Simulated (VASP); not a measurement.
How long does PBE0 take for GeClF?

The system is a slab of composition GeClF. A run at the PBE0 level (3 atoms, 6×6×1 k mesh) needed 30 min in VASP, with 1 MPI rank on an Intel Xeon Platinum 8488C (Sapphire Rapids).

Cell: 3 atoms, edges of 3.706, 3.706 and 28.380 Å, angles of 90°, 90° and 120°. Single points with forces and stress, computed with VASP 6.6.1. Settings: no spin polarisation.

Method   Basis                      k mesh   Gap (eV)  Largest force (eV/Å)  Wall time  Hardware
PBE      PAW (Cl, F, Ge_d), 520 eV  12×12×1  2.99      0.201                 3.3 min    1 MPI rank, Intel Xeon
r²SCAN   PAW (Cl, F, Ge_d), 580 eV  12×12×1  3.31      0.008                 14 min     1 MPI rank, Intel Xeon
PBE0     PAW (Cl, F, Ge_d), 520 eV  6×6×1    4.78      0.048                 30 min     1 MPI rank, Intel Xeon Platinum 8488C (Sapphire Rapids)
r²SCAN0  PAW (Cl, F, Ge_d), 580 eV  6×6×1    5.00      0.103                 34 min     1 MPI rank, Intel Xeon

No ratio to PBE is drawn for r²SCAN, PBE0 or r²SCAN0, since the runs differ in hardware or settings. The times of r²SCAN, PBE0 and r²SCAN0 include a first step with PBE, which took 3.7 min, 84 s and 82 s. A busy host probably lengthened the run of PBE0.

Each step of the PBE0 run was launched with:
    mpirun -np 1 vasp_std > vasp.out

Each time is the wall time of a single run on a shared host, where other jobs can slow it. Gaps lie between the cell's highest filled and lowest empty level on the k mesh. The results hold for the settings shown, and need not be converged.
